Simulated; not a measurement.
# Mg5Al at 2 levels of theory: results, times and hardware

The system is a crystal of composition Mg5Al. A relaxation of cell and atoms at the r²SCAN level (6 atoms, 8×8×8 k mesh) needed 3.3 min, on 1 thread of an AMD EPYC 7R43 (Zen 3). Every run below took under five minutes.

Starting cell: 6 atoms, space group C2/m, edges of 5.404 Å, angles of 80.4°, 70.5° and 60°, 21.47 Å³ per atom. Relaxation of cell and atoms, run with an electronic-structure code. Further output: fields on a grid. Settings: plane waves to 500 eV with PAW; an 8×8×8 k mesh; no spin polarisation. r²SCAN took 3.3 min on 1 thread of an AMD EPYC 7R43 (Zen 3). Result: relaxed volume 21.38 Å³/atom, no gap.

Starting cell: 6 atoms, space group C2/m, edges of 5.440 Å, angles of 80.4°, 70.5° and 60°, 21.91 Å³ per atom. Relaxation of cell and atoms, computed with an electronic-structure code. Settings: plane waves to 420 eV with PAW; an 8×8×8 k mesh; no spin polarisation. PBE took 85 s on 1 thread of an AMD EPYC 7R43 (Zen 3). Result: relaxed volume 21.78 Å³/atom, no gap.

The r²SCAN run was launched with `dft run input.yaml --threads 1 --pin off --max-ram 2560MiB --backend cpu --events-out ev --progress --plain --runs-dir out`.

Each time is the wall time of a single run on a shared host, where other jobs can slow it. The program was a development build of December 2026, and later builds may differ in speed. Results belong to these settings; their convergence is not shown here.
